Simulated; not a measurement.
# How long does CCSD(T) take for GaBHCl2F?

GaBHCl2F (SMILES F[BH][Ga]([Cl])[Cl]) has 6 atoms, and is taken here as neutral and with spin multiplicity 1. A run at the CCSD(T)/def2-SVP level (101 basis functions) needed 14 s, on 1 thread of an Arm Neoverse V1. Every run below took under a minute.

Neighbour distances: Ga–Cl 2.18 Å, Ga–B 2.12 Å, B–F 1.32 Å, B–H 1.20 Å. Single points, computed with an electronic-structure code. Hardware for each run: 1 thread of an Arm Neoverse V1.

| Method | Basis | Energy (hartree) | Correlation energy (hartree) | HOMO–LUMO gap (eV) | Dipole (D) | Wall time | Notes |
| --- | --- | --- | --- | --- | --- | --- | --- |
| PBE0 | def2-TZVPD (232 functions) | −2970.09467 | – | 5.93 | 2.63 | 21 s | also forces |
| MP2 | def2-TZVPP (208 functions) | −2968.12541 | −0.92802 | – | – | 9.3 s | 21 frozen orbitals |
| CCSD(T) | def2-SVP (101 functions) | −2967.25015 | −0.77065 | – | – | 14 s | 21 frozen orbitals |

No ratio to PBE0/def2-TZVPD is drawn for MP2/def2-TZVPP or CCSD(T)/def2-SVP, since the runs differ in settings.

Another geometry was used too. Neighbour distances: Ga–Cl 2.11 to 2.12 Å, Ga–B 2.14 Å, B–F 1.30 Å, B–H 1.17 Å. Single point, run with an electronic-structure code. Settings: def2-SVP (101 functions); no search from other starts. r²SCAN-D4 took 3.6 s on 1 thread of an Arm Neoverse V1. Result: energy −2969.94192 hartree, HOMO–LUMO gap 3.78 eV.

The CCSD(T)/def2-SVP run was launched with `dft run input.yaml --threads 1 --pin off --max-ram 2610MiB --events-out events.jsonl --progress --plain --runs-dir runs`.

Times are wall-clock times, each measured once on a shared host, where other jobs can slow it. The program was a development build of December 2026, and later builds may differ in speed. Unless noted, its times include a search for a lower state from other starts. The results hold for the settings shown, and need not be converged.
